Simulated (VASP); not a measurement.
A run of VASP 6.6.1 is set up as follows.

INCAR

```
PREC = Accurate ; ENCUT = 500
EDIFF = 1E-8 ; ISMEAR = -1
SIGMA = 0.15 ; LREAL = False
LASPH = True ; NELM = 120
ALGO = Normal ; ISIF = 3
LWAVE = False ; LCHARG = False
GGA = PE ; IBRION = 6
NFREE = 2 ; POTIM = 0.015
NSW = 1 ; GGA_COMPAT = False
```

The input KPOINTS:

```
Automatic mesh
0
Gamma
  20 20 20
```

File POSCAR:

```
Au
1.0
    0.0000000000      2.0488523746      2.0488523746
    2.0488523746      0.0000000000      2.0488523746
    2.0488523746      2.0488523746      0.0000000000
Au
1
Direct
    0.0000000000      0.0000000000      0.0000000000
```

Potentials or basis: VASP PAW PBE potentials, release 64 (Au).

Run with:

```bash
$ cat potpaw_PBE.64/Au/POTCAR > POTCAR
$ mpirun -np 1 vasp_std > vasp.out
```

(1) Predict the elastic constants C11, C12, C44.

(2) Estimate the Voigt bulk modulus.

Results:

(1) 198, 168, 40 GPa.

(2) 178 GPa.

On the elastic constants: the cell is under a pressure of 6.7 GPa, the mean of the first three numbers on OUTCAR's first "in kB" line. By the convention of its IBRION = 6 tables, VASP leaves the pressure out of the nine constants of the upper-left block (C11, C12, …, C33). The slopes of stress against strain, which give the moduli and decide stability, include it. So 6.7 GPa was added to those nine, and the others, such as C44, are unchanged. That makes C11 198 GPa in place of 191, and the Voigt bulk modulus 178 GPa in place of 171.

Caveat: the cell is under stress, which shifts elastic constants.

Time and hardware: the PBE elastic-constant run behind this took 40 min of wall time on one MPI rank of virtual AMD Turin. The host was shared with other jobs, which can slow a run.
